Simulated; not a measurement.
# Timings for C6H5NSe: HF and r²SCAN

C6H5NSe (SMILES C#Cc1c[se]nc1C) has 13 atoms, and is taken here as neutral and with spin multiplicity 1. A run at the r²SCAN-D4/def2-SVP level (155 basis functions) finished in 3.3 s, on 4 threads of an Arm Neoverse V1. Every run below took under ten seconds.

Neighbour distances include: N–Se 1.78 Å, C–Se 1.84 Å, C–N 1.30 Å, C–C 1.20 to 1.49 Å. Single points, computed with an electronic-structure code. Each run used 4 threads of an Arm Neoverse V1.
- r²SCAN-D4 (def2-SVP, 155 functions; no search from other starts): 3.3 s; energy −2687.19202 hartree
- HF (STO-3G, 58 functions): 0.34 s; energy −2654.52368 hartree

No cost ratio is given, since the runs differ in settings.

The r²SCAN-D4/def2-SVP run was launched with `dft run input.yaml --threads 4 --pin off --max-ram 7830MiB --events-out events.jsonl --progress --plain --runs-dir runs`.

Times are wall-clock times, each measured once on a shared host, where other jobs can slow it. The program was a development build of December 2026, and later builds may differ in speed. Unless noted, its times include a search for a lower state from other starts. Results belong to these settings; their convergence is not shown here.
